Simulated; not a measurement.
The cost of calculations on Ag46Sn2I48

The system is a supercell of composition Ag46Sn2I48. A run at the r²SCAN level (96 atoms, 1×1×1 shifted k mesh) took 29 s, on one NVIDIA GB300 GPU and 8 threads of an Arm Neoverse V2.

Cell: 96 atoms, edges of 13.680, 15.796 and 14.908 Å, angles of 90°, 33.56 Å³ per atom. Single point with forces, populations and analysis of states, run with an electronic-structure code. Settings: plane waves to 500 eV with PAW; a 1×1×1 shifted k mesh; no spin polarisation; symmetry off. r²SCAN took 29 s on one NVIDIA GB300 GPU and 8 threads of an Arm Neoverse V2. Result: gap 1.77 eV, largest force 0.234 eV/Å.

Starting cell: 96 atoms, edges of 13.680, 15.796 and 14.908 Å, angles of 90°, 33.56 Å³ per atom. Its atoms' positions may differ from those above. Relaxation of the atoms, computed with an electronic-structure code. Further output: populations. Settings: plane waves to 420 eV with PAW; a 1×1×1 shifted k mesh; no spin polarisation; symmetry off. PBEsol took 1.7 min on one NVIDIA GB300 GPU and 8 threads of an Arm Neoverse V2. Result: gap 1.45 eV.

The r²SCAN run was launched with:
    dft run in.yaml --threads 8 --pin off --max-ram 118750MiB --runs-dir r --events-out ev --progress --plain --backend cuda --devices 0,

Each time is the wall time of a single run on a shared host, where other jobs can slow it. Other jobs may have used the GPU too. The program was a development build of December 2026, and later builds may differ in speed. Gaps lie between the cell's highest filled and lowest empty level on the k mesh. The results hold for the settings shown, and need not be converged.
